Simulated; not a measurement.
# What HF and r²SCAN cost for GaSiH2SF2

GaSiH2SF2 has 7 atoms, and is taken here as neutral and with spin multiplicity 2. A run at the r²SCAN-D4/def2-SVP level (106 basis functions) finished in 5.1 s, on 2 threads of an Arm Neoverse V2. Every run below took under ten seconds.

Neighbour distances include: Ga–Si 2.90 Å, Ga–F 1.82 Å, Si–S 2.18 Å, Si–F 1.64 Å. Single points, computed with an electronic-structure code. Settings: unrestricted. Hardware for each run: 2 threads of an Arm Neoverse V2.

| Method | Basis | Energy (hartree) | Wall time | Notes |
| --- | --- | --- | --- | --- |
| r²SCAN-D4 | def2-SVP (106 functions) | −2812.74382 | 5.1 s | no search from other starts |
| HF | STO-3G (48 functions) | −2776.97505 | 8.7 s |  |

No ratio is drawn from the two times, since the runs differ in settings. ⟨S²⟩ of the unrestricted determinant reaches 1.06, against 0.75 for a pure spin state.

The r²SCAN-D4/def2-SVP run was launched with `dft run input.yaml --threads 2 --pin off --max-ram 4350MiB --events-out events.jsonl --progress --plain --runs-dir runs`.

Each time is the wall time of a single run on a host shared with other jobs, which makes it rough. The program was a development build of December 2026, and later builds may differ in speed. Unless noted, its times include a search for a lower state from other starts. Results belong to these settings; their convergence is not shown here.
